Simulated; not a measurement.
The cost of calculations on K8F8

K8F8 has 16 atoms, and is taken here as neutral and with spin multiplicity 1. A run at the MP2/def2-SVP level (304 basis functions) took 14 s, on 4 threads of an Intel Xeon Platinum 8581C (Emerald Rapids), building on an earlier run.

Neighbour distances: K–K 3.63 to 5.05 Å, K–F 2.33 to 2.95 Å. Single points, run with an electronic-structure code. Settings: no search from other starts. Each one ran with 4 threads of an Intel Xeon Platinum 8581C (Emerald Rapids).

Method     Basis                     Energy (hartree)  Correlation energy (hartree)  HOMO–LUMO gap (eV)  Dipole (D)  Wall time  Notes
PBE-D4     def2-SVP (304 functions)  −5595.26368       –                             2.38                –           9.5 s      started from an earlier run
r²SCAN-D4  def2-SVP (304 functions)  −5597.17074       –                             3.20                12.02       15 s       started from an earlier run; also forces
HF         6-31G (288 functions)     −5589.23880       –                             10.52               –           11 s
B3LYP-D4   6-31G (288 functions)     −5598.80495       –                             4.21                –           17 s
PBE0-D4    def2-SVP (304 functions)  −5595.64382       –                             4.69                12.05       18 s       started from an earlier run; also forces
MP2        def2-SVP (304 functions)  −5590.34458       −2.02786                      –                   –           14 s       48 frozen orbitals; started from an earlier run

With matching settings and hardware, B3LYP-D4/6-31G took about 1.5 times as long as HF/6-31G. No ratio to HF/6-31G is drawn for PBE0-D4/def2-SVP or MP2/def2-SVP, since the runs differ in settings.

The MP2/def2-SVP run was launched with:
    dft run in.yaml --threads 4 --pin off --events-out ev --progress --plain --max-ram 6963MiB

Each time is the wall time of a single run on a shared host, where other jobs can slow it. The times of the program are those of a development build of December 2026. The results hold for the settings shown, and need not be converged.
